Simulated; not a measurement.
# Timings for Si2H5O: PBE, CCSD(T) and more

Si2H5O (SMILES [O-][SiH2][SiH3]) has 8 atoms, and is taken here with a charge of −1 and with spin multiplicity 1. A run at the CCSD(T)/def2-TZVPPD level (221 basis functions) finished in 72 s, on 2 threads of an Arm Neoverse V2.

Neighbour distances: Si–Si 2.39 Å, Si–O 1.56 Å, Si–H 1.50 to 1.53 Å. Single points, run with an electronic-structure code. Settings: def2-TZVPPD (221 functions). Each run used 2 threads of an Arm Neoverse V2.

| Method | Energy (hartree) | Correlation energy (hartree) | HOMO–LUMO gap (eV) | Wall time | Notes |
| --- | --- | --- | --- | --- | --- |
| PBE-D4 | −656.95360 | – | – | 2.4 s |  |
| r²SCAN-D4 | −657.24277 | – | – | 5.5 s |  |
| B3LYP-D4 | −657.39558 | – | – | 3.6 s |  |
| PBE0-D4 | −657.00694 | – | 5.39 | 3.0 s |  |
| ωB97M-V | −657.25267 | – | – | 11 s |  |
| CCSD(T) | −656.30941 | −0.57854 | – | 72 s | 11 frozen orbitals |

At the same numerical settings on the same kind of machine, r²SCAN-D4 took about 2.3 times as long as PBE-D4, ωB97M-V about 4.7 times and CCSD(T) about 30 times.

The CCSD(T) run was launched with `dft run in.yaml --threads 2 --pin off --events-out ev --progress --plain --max-ram 4352MiB`.

Times are wall-clock times, each measured once on a host shared with other jobs, which makes it rough. The program was a development build of December 2026, and later builds may differ in speed. Unless noted, its times include a search for a lower state from other starts. The results hold for the settings shown, and need not be converged.
